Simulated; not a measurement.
# Timings for B3: PBE, CCSD and more

B3 has 3 atoms, and is taken here with a charge of +1 and with spin multiplicity 3, which need not be its ground state. A run at the CCSD/6-31G level (27 basis functions) needed 0.39 s, on 1 thread of an Arm Neoverse V1. Every run below took under a minute.

Neighbour distances: B–B 1.52 Å. Single points, run with an electronic-structure code. Hardware for each run: 1 thread of an Arm Neoverse V1.

| Method | Basis | Energy (hartree) | Correlation energy (hartree) | Wall time | Notes |
| --- | --- | --- | --- | --- | --- |
| PBE | cc-pVDZ (42 functions) | −73.77451 | – | 7.0 s | unrestricted |
| r²SCAN | cc-pVDZ (42 functions) | −73.85632 | – | 13 s | unrestricted |
| HF | cc-pVDZ (42 functions) | −73.50294 | – | 0.90 s | unrestricted |
| B3LYP | cc-pVDZ (42 functions) | −73.90623 | – | 8.0 s | unrestricted |
| PBE0 | cc-pVDZ (42 functions) | −73.79177 | – | 5.0 s | unrestricted |
| ωB97M-V | cc-pVDZ (42 functions) | −73.86046 | – | 22 s | unrestricted |
| B2PLYP | cc-pVDZ (42 functions) | −73.81029 | – | 4.8 s | 3 frozen orbitals; unrestricted |
| MP2 | cc-pVDZ (42 functions) | −73.61382 | −0.11089 | 1.4 s | 3 frozen orbitals; unrestricted; also forces |
| RPA@PBE | cc-pVDZ (42 functions) | −73.76128 | −0.28125 | 8.0 s | 3 frozen orbitals; unrestricted |
| MRCISD+Q(8,10) | cc-pVDZ (42 functions) | −73.65770 | – | 40 s | frozen core; restricted open-shell |
| CCSD | 6-31G (27 functions) | −73.57909 | −0.11118 | 0.39 s | 3 frozen orbitals; unrestricted; no search from other starts |

No ratio to PBE/cc-pVDZ is drawn for the higher levels, because of different settings or searches for a lower state. ⟨S²⟩ of the unrestricted determinant reaches 3.00, against 2.00 for a pure spin state.

The CCSD/6-31G run was launched with `dft run in.yaml --threads 1 --pin off --events-out ev --progress --plain --max-ram 2393MiB`.

Each time is the wall time of a single run on a host shared with other jobs, which makes it rough. The program was a development build of December 2026, and later builds may differ in speed. Unless noted, its times include a search for a lower state from other starts. Results belong to these settings; their convergence is not shown here.
